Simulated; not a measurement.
# How long does PBE0 take for AgTe2?

AgTe2 has 3 atoms, and is taken here with a charge of −1 and with spin multiplicity 1. A run at the PBE0-D4/def2-TZVPD level (158 basis functions) took 2.4 s, on 4 threads of an Arm Neoverse V2, building on an earlier run. Every run below took under ten seconds.

Neighbour distances: Te–Te 2.72 Å, Ag–Te 2.72 Å. Single points, computed with an electronic-structure code. Settings: def2-TZVPD (158 functions); no search from other starts; core potential; started from an earlier run. Hardware for each run: 4 threads of an Arm Neoverse V2.
- PBE-D4: 1.6 s; energy −683.18183 hartree, HOMO–LUMO gap 0.17 eV
- r²SCAN-D4: 3.4 s; energy −683.43335 hartree, HOMO–LUMO gap 0.45 eV
- PBE0-D4: 2.4 s; energy −683.19602 hartree, HOMO–LUMO gap 1.63 eV

No ratio to PBE-D4 is drawn for r²SCAN-D4 or PBE0-D4, because of a start from an earlier run. The highest filled level lies above zero in at least one run, where the extra charge is then held only by the finite basis.

The PBE0-D4 run was launched with `dft run in.yaml --threads 4 --pin off --events-out ev --progress --plain --max-ram 3916MiB`.

Times are wall-clock times, each measured once on a host shared with other jobs, which makes it rough. The program was a development build of December 2026, and later builds may differ in speed. The results hold for the settings shown, and need not be converged.
